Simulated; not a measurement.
# What LDA and CCSD(T) cost for C2H8O2S2Zr

C2H8O2S2Zr (SMILES C[O][Zr]([SH])([SH])[O]C) has 15 atoms, and is taken here as neutral and with spin multiplicity 1. A run at the CCSD(T)/def2-TZVPP level (376 basis functions) took 18 s, on one NVIDIA H100 GPU and 2 threads of an AMD EPYC 7R13 (Zen 3).

Neighbour distances include: Zr–S 2.47 Å, Zr–O 1.89 to 1.90 Å, C–O 1.39 Å, S–H 1.35 Å. Single points, run with an electronic-structure code. Settings: core potential. Each one ran with one NVIDIA H100 GPU and 2 threads of an AMD EPYC 7R13 (Zen 3).

| Method | Basis | Energy (hartree) | Correlation energy (hartree) | HOMO–LUMO gap (eV) | Dipole (D) | Wall time | Notes |
| --- | --- | --- | --- | --- | --- | --- | --- |
| LDA | def2-TZVPP (376 functions) | −1070.57339 | – | 3.90 | – | 8.0 s |  |
| BLYP-D4 | def2-TZVPP (376 functions) | −1075.18736 | – | 3.93 | – | 8.6 s |  |
| B97M-V | def2-TZVPP (376 functions) | −1075.02592 | – | 4.51 | – | 13 s |  |
| r²SCAN-D4 | def2-TZVPP (376 functions) | −1075.11234 | – | 4.43 | 3.98 | 15 s | also forces |
| HSE06-D4 | def2-TZVPP (376 functions) | −1074.69008 | – | 5.21 | – | 15 s |  |
| PBE0-D4 | def2-TZVPP (376 functions) | −1074.71823 | – | 5.98 | – | 13 s |  |
| ωB97X-V | def2-TZVPP (376 functions) | −1075.03071 | – | 10.33 | – | 14 s |  |
| B2PLYP | def2-TZVPP (376 functions) | −1074.75071 | – | – | – | 14 s | 14 frozen orbitals |
| MP2 | def2-QZVPP (689 functions) | −1073.77650 | −1.67660 | – | – | 14 s | 14 frozen orbitals |
| RPA@PBE | def2-TZVPP (376 functions) | −1074.40630 | −2.45172 | – | – | 9.0 s | 14 frozen orbitals |
| CCSD(T) | def2-TZVPP (376 functions) | −1073.71959 | −1.65734 | – | – | 18 s | 14 frozen orbitals |

No ratio to LDA/def2-TZVPP is drawn for the higher levels, because of different settings or a GPU on a shared host. A busy host probably lengthened these runs.

The CCSD(T)/def2-TZVPP run was launched with `dft run in.yaml --threads 2 --pin off --events-out ev --progress --plain --max-ram 32768MiB --backend cuda --devices 0, --max-vram 18GiB`.

Times are wall-clock times, each measured once on a host shared with other jobs, which makes it rough. Other jobs may have used the GPU too. The program was a development build of December 2026, and later builds may differ in speed. Unless noted, its times include a search for a lower state from other starts. The results hold for the settings shown, and need not be converged.
